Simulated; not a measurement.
# Timings for LiSiH2Te: PBE, CCSD(T) and more

LiSiH2Te has 5 atoms, and is taken here as neutral and with spin multiplicity 2. A run at the CCSD(T)/def2-TZVPP level (139 basis functions) took 29 s, on 2 threads of an Intel Xeon 6975P-C (Granite Rapids). Every run below took under a minute.

Neighbour distances include: Si–Te 2.43 Å, Li–Te 2.53 Å, Li–Si 2.58 Å, Si–H 1.50 to 1.55 Å. Single points, run with an electronic-structure code. Settings: def2-TZVPP (139 functions); unrestricted; core potential. Each run used 2 threads of an Intel Xeon 6975P-C (Granite Rapids).

| Method | Energy (hartree) | Correlation energy (hartree) | Wall time | Notes |
| --- | --- | --- | --- | --- |
| PBE-D4 | −566.10043 | – | 1.6 s |  |
| r²SCAN-D4 | −566.35457 | – | 2.9 s |  |
| B3LYP-D4 | −566.40296 | – | 1.9 s |  |
| PBE0-D4 | −566.15169 | – | 1.9 s |  |
| ωB97M-V | −566.21062 | – | 6.5 s |  |
| CCSD(T) | −565.22685 | −0.63060 | 29 s | 9 frozen orbitals |

No ratio to PBE-D4 is drawn for the higher levels, because of different settings or searches for a lower state.

The CCSD(T) run was launched with `dft run in.yaml --threads 2 --pin off --events-out ev --progress --plain --max-ram 4352MiB`.

Times are wall-clock times, each measured once on a host shared with other jobs, which makes it rough. The program was a development build of December 2026, and later builds may differ in speed. Unless noted, its times include a search for a lower state from other starts. Results belong to these settings; their convergence is not shown here.
